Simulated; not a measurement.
C3H4BeO at 4 levels of theory: results, times and hardware

C3H4BeO (SMILES CC#[C][Be][OH]) has 9 atoms, and is taken here as neutral and with spin multiplicity 1. A run at the CCSD(T)/def2-SVP level (85 basis functions) needed 7.2 s, on 1 thread of an Arm Neoverse V1. Every run below took under ten seconds.

Neighbour distances include: C–C 1.23 to 1.45 Å, Be–O 1.39 Å, Be–C 1.63 Å, O–H 0.95 Å. Single points, run with an electronic-structure code. Hardware for each run: 1 thread of an Arm Neoverse V1.

Method   Basis                       Energy (hartree)  Correlation energy (hartree)  HOMO–LUMO gap (eV)  Dipole (D)  Wall time  Notes
PBE0     def2-TZVPD (209 functions)  −206.54192        –                             7.33                0.51        9.0 s      also forces
MP2      def2-TZVPP (199 functions)  −206.32422        −0.78136                      –                   –           4.8 s      4 frozen orbitals
CCSD(T)  def2-SVP (85 functions)     −205.96039        −0.65720                      –                   –           7.2 s      4 frozen orbitals

No ratio to PBE0/def2-TZVPD is drawn for MP2/def2-TZVPP or CCSD(T)/def2-SVP, since the runs differ in settings.

Another geometry was used too. Neighbour distances include: C–C 1.21 to 1.45 Å, Be–O 1.38 Å, Be–C 1.66 Å, O–H 0.94 Å. Single point, computed with an electronic-structure code. Settings: def2-SVP (85 functions); no search from other starts. r²SCAN-D4 took 2.3 s on 1 thread of an Arm Neoverse V1. Result: energy −206.43496 hartree.

The CCSD(T)/def2-SVP run was launched with:
    dft run input.yaml --threads 1 --pin off --max-ram 2610MiB --events-out events.jsonl --progress --plain --runs-dir runs

Each time is the wall time of a single run on a shared host, where other jobs can slow it. The times of the program are those of a development build of December 2026. Unless noted, its times include a search for a lower state from other starts. The results hold for the settings shown, and need not be converged.
